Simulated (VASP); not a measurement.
# How long does r²SCAN take for NpSb?

The system is a crystal of composition NpSb. A run at the r²SCAN level (2 atoms, 8×8×8 k mesh) took 4.6 min in VASP, with 1 MPI rank on an Intel Xeon 6975P-C (Granite Rapids).

Cell: 2 atoms, space group F-43m, edges of 5.042 Å, angles of 60°, 45.31 Å³ per atom. Single points, run with VASP 6.6.1. Settings: an 8×8×8 k mesh.
- revPBE (plane waves to 510 eV with PAW (Np, Sb); spin-polarised; also populations and fields on a grid): 3.9 min with 1 MPI rank on an Intel Xeon Platinum 8488C (Sapphire Rapids); gap 0.02 eV, pressure 0.4 GPa, net moment 4.00 μB
- r²SCAN (plane waves to 800 eV with PAW (Np, Sb); no spin polarisation): 4.6 min with 1 MPI rank on an Intel Xeon 6975P-C (Granite Rapids); no gap, pressure −2.0 GPa

No cost ratio is given, since the runs differ in hardware and settings. The time of r²SCAN includes a first step with PBE, which took 2.2 min. A busy host probably lengthened the run of revPBE.

Each step of the r²SCAN run was launched with `mpirun -np 1 vasp_std > vasp.out`.

Times are wall-clock times, each measured once on a host shared with other jobs, which makes it rough. Gaps are read on the k mesh, which can miss the band edges. Some runs may not have reached the lowest state. The results hold for the settings shown, and need not be converged.
